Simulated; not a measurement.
# C22: results and run times by method

C22 has 22 atoms, and is taken here with a charge of −1 and with spin multiplicity 2. A run at the RPA@PBE/def2-SVP level (308 basis functions) finished in 27 s, on one NVIDIA H100 GPU and 2 threads of an AMD EPYC 7R13 (Zen 3), building on an earlier run. Every run below took under a minute.

Neighbour distances: C–C 1.27 to 1.50 Å. Single points, computed with an electronic-structure code. Settings: unrestricted; no search from other starts; started from an earlier run. Each run used one NVIDIA H100 GPU and 2 threads of an AMD EPYC 7R13 (Zen 3).

| Method | Basis | Energy (hartree) | Correlation energy (hartree) | Wall time | Notes |
| --- | --- | --- | --- | --- | --- |
| PBE-D4 | def2-SVP (308 functions) | −836.07872 | – | 15 s |  |
| r²SCAN-D4 | def2-TZVP (682 functions) | −837.46436 | – | 27 s | density fitting |
| PBE0-D4 | def2-SVP (308 functions) | −836.04485 | – | 18 s |  |
| MP2 | def2-SVP (308 functions) | −834.16607 | −2.41948 | 21 s | 22 frozen orbitals |
| RPA@PBE | def2-SVP (308 functions) | −835.53695 | −4.13499 | 27 s | 22 frozen orbitals |

No ratio to PBE-D4/def2-SVP is drawn for the higher levels, because of different settings or a start from an earlier run. ⟨S²⟩ of the unrestricted determinant reaches 5.63, against 0.75 for a pure spin state. A busy host probably lengthened these runs.

The RPA@PBE/def2-SVP run was launched with `dft run in.yaml --threads 2 --pin off --events-out ev --progress --plain --max-ram 32768MiB --backend cuda --devices 0, --max-vram 18GiB`.

Times are wall-clock times, each measured once on a host shared with other jobs, which makes it rough. Other jobs may have used the GPU too. The times of the program are those of a development build of December 2026. Results belong to these settings; their convergence is not shown here.
